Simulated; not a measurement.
# What PBE and CCSD(T) cost for GeAsH2

GeAsH2 has 4 atoms, and is taken here with a charge of +1 and with spin multiplicity 1. A run at the CCSD(T)/cc-pVDZ level (64 basis functions) needed 11 s, on 1 thread of an Arm Neoverse V1. Every run below took under five minutes.

Neighbour distances: Ge–As 2.47 Å, As–H 1.53 Å, Ge–H 1.60 Å. Single points, computed with an electronic-structure code. Hardware for each run: 1 thread of an Arm Neoverse V1.

| Method | Basis | Energy (hartree) | Correlation energy (hartree) | Wall time | Notes |
| --- | --- | --- | --- | --- | --- |
| PBE | cc-pVDZ (64 functions) | −4313.00269 | – | 29 s | unrestricted |
| r²SCAN | cc-pVDZ (64 functions) | −4313.62737 | – | 67 s | unrestricted; also forces |
| HF | cc-pVDZ (64 functions) | −4310.34903 | – | 12 s | unrestricted |
| B3LYP | cc-pVDZ (64 functions) | −4313.74538 | – | 23 s | unrestricted |
| CAM-B3LYP | cc-pVDZ (64 functions) | −4313.88875 | – | 32 s | unrestricted |
| ωB97X-V | cc-pVDZ (64 functions) | −4313.24488 | – | 88 s | unrestricted |
| B2PLYP | cc-pVDZ (64 functions) | −4312.81300 | – | 38 s | 28 frozen orbitals; unrestricted |
| RPA@PBE | cc-pVDZ (64 functions) | −4310.62228 | −0.31683 | 36 s | 28 frozen orbitals; unrestricted |
| SC-NEVPT2(6,7) | 6-31G (62 functions) | −4309.78123 | – | 12 s | frozen core; no search from other starts; also forces |
| CCSD(T) | cc-pVDZ (64 functions) | −4310.50908 | −0.19944 | 11 s | 28 frozen orbitals; also forces |

No ratio to PBE/cc-pVDZ is drawn for the higher levels, because of different settings or searches for a lower state. ⟨S²⟩ of the unrestricted determinant reaches 1.07, against 0.00 for a pure spin state.

The CCSD(T)/cc-pVDZ run was launched with `dft run in.yaml --threads 1 --pin off --events-out ev --progress --plain --max-ram 2393MiB`.

Each time is the wall time of a single run on a host shared with other jobs, which makes it rough. The times of the program are those of a development build of December 2026. Unless noted, its times include a search for a lower state from other starts. Results belong to these settings; their convergence is not shown here.
